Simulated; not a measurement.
# What r²SCAN and CCSD(T) cost for CHClSi

CHClSi (SMILES [SiH+]=[C]Cl) has 4 atoms, and is taken here with a charge of +1 and with spin multiplicity 2. A run at the CCSD(T)/def2-TZVP level (111 basis functions) took 34 s, on 1 thread of an Arm Neoverse V2. Every run below took under a minute.

Neighbour distances: C–Cl 1.63 Å, Si–C 1.76 Å, Si–H 1.45 Å. Single points, computed with an electronic-structure code. Settings: unrestricted. Each run used 1 thread of an Intel Xeon Platinum 8259CL (Cascade Lake).
- r²SCAN-D4 (def2-SVP, 55 functions; no search from other starts): 3.6 s; energy −787.57228 hartree
- HF (STO-3G, 24 functions): 0.58 s; energy −777.76812 hartree

No ratio is drawn from the two times, since the runs differ in settings. ⟨S²⟩ of the unrestricted determinant reaches 1.53, against 0.75 for a pure spin state.

Another geometry was used too. Neighbour distances: C–Cl 1.58 Å, Si–C 1.77 Å, Si–H 1.51 Å. Single point, run with an electronic-structure code. Settings: def2-TZVP (111 functions); unrestricted. CCSD(T) (11 frozen orbitals) took 34 s on 1 thread of an Arm Neoverse V2. Result: energy −786.95293 hartree, correlation energy −0.45301 hartree.

⟨S²⟩ of the unrestricted determinant reaches 1.40, against 0.75 for a pure spin state. The T1 diagnostic reaches 0.068, so coupled cluster is less dependable here than usual.

The CCSD(T)/def2-TZVP run was launched with `dft run input.yaml --threads 1 --pin off --max-ram 2610MiB --events-out events.jsonl --progress --plain --runs-dir runs`.

Each time is the wall time of a single run on a host shared with other jobs, which makes it rough. The program was a development build of December 2026, and later builds may differ in speed. Unless noted, its times include a search for a lower state from other starts. Results belong to these settings; their convergence is not shown here.
